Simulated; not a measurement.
# Timings for C10H9N: LDA, B3LYP and more

C10H9N (SMILES Cc1cccc2cccnc12) has 20 atoms, and is taken here as neutral and with spin multiplicity 3, which need not be its ground state. A run at the B3LYP-D3(BJ)/pcseg-2 level (456 basis functions) needed 12 s, on one NVIDIA H100 GPU and 4 threads of an AMD EPYC 7R13 (Zen 3). Every run below took under five minutes.

Neighbour distances: C–N 1.31 to 1.35 Å, C–C 1.37 to 1.49 Å, C–H 1.08 to 1.09 Å. Single points, computed with an electronic-structure code. Settings: unrestricted.

| Method | Basis | Energy (hartree) | Dipole (D) | Wall time | Hardware | Notes |
| --- | --- | --- | --- | --- | --- | --- |
| LDA | 6-31G* (172 functions) | −437.12940 | 1.61 | 13 s | 4 threads, AMD EPYC 7R13 (Zen 3) | also forces |
| B3LYP-D3(BJ) | pcseg-2 (456 functions) | −441.33509 | – | 12 s | 1 × NVIDIA H100 + 4 threads, AMD EPYC 7R13 (Zen 3) | density fitting |
| ωB97X-V | cc-pVDZ (199 functions) | −441.02736 | 1.84 | 66 s | 4 threads, AMD EPYC 7R13 (Zen 3) | also forces |

No ratio to LDA/6-31G* is drawn for B3LYP-D3(BJ)/pcseg-2 or ωB97X-V/cc-pVDZ, since the runs differ in hardware or settings.

The B3LYP-D3(BJ)/pcseg-2 run was launched with `dft run in.yaml --threads 4 --pin off --events-out ev --progress --plain --max-ram 46080MiB --backend cuda --devices 0, --max-vram 37GiB`.

Each time is the wall time of a single run on a host shared with other jobs, which makes it rough. Other jobs may have used the GPU too. The times of the program are those of a development build of December 2026. Unless noted, its times include a search for a lower state from other starts. Results belong to these settings; their convergence is not shown here.
